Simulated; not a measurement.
Timings for Si3H2: PBE, CCSD(T) and more

Si3H2 has 5 atoms, and is taken here as neutral and with spin multiplicity 1. A run at the CCSD(T)/def2-TZVPP level (154 basis functions) finished in 9.0 s, on 2 threads of an Arm Neoverse V1.

Neighbour distances: Si–Si 2.12 to 2.29 Å, Si–H 1.49 Å. Single points, run with an electronic-structure code. Settings: def2-TZVPP (154 functions). Hardware for each run: 2 threads of an Arm Neoverse V1.

Method     Energy (hartree)  Correlation energy (hartree)  HOMO–LUMO gap (eV)  Wall time  Notes
PBE-D4     −869.17952        –                             –                   2.7 s
r²SCAN-D4  −869.53115        –                             –                   4.8 s
B3LYP-D4   −869.67506        –                             –                   3.9 s
PBE0-D4    −869.25218        –                             4.00                3.5 s
ωB97M-V    −869.54295        –                             –                   11 s
CCSD(T)    −868.26310        −0.38756                      –                   9.0 s      15 frozen orbitals

On like hardware and at like settings, r²SCAN-D4 took about 1.8 times as long as PBE-D4, ωB97M-V about 4.1 times and CCSD(T) about 3.4 times.

The CCSD(T) run was launched with:
    dft run in.yaml --threads 2 --pin off --events-out ev --progress --plain --max-ram 4352MiB

Each time is the wall time of a single run on a host shared with other jobs, which makes it rough. The program was a development build of December 2026, and later builds may differ in speed. Unless noted, its times include a search for a lower state from other starts. The results hold for the settings shown, and need not be converged.
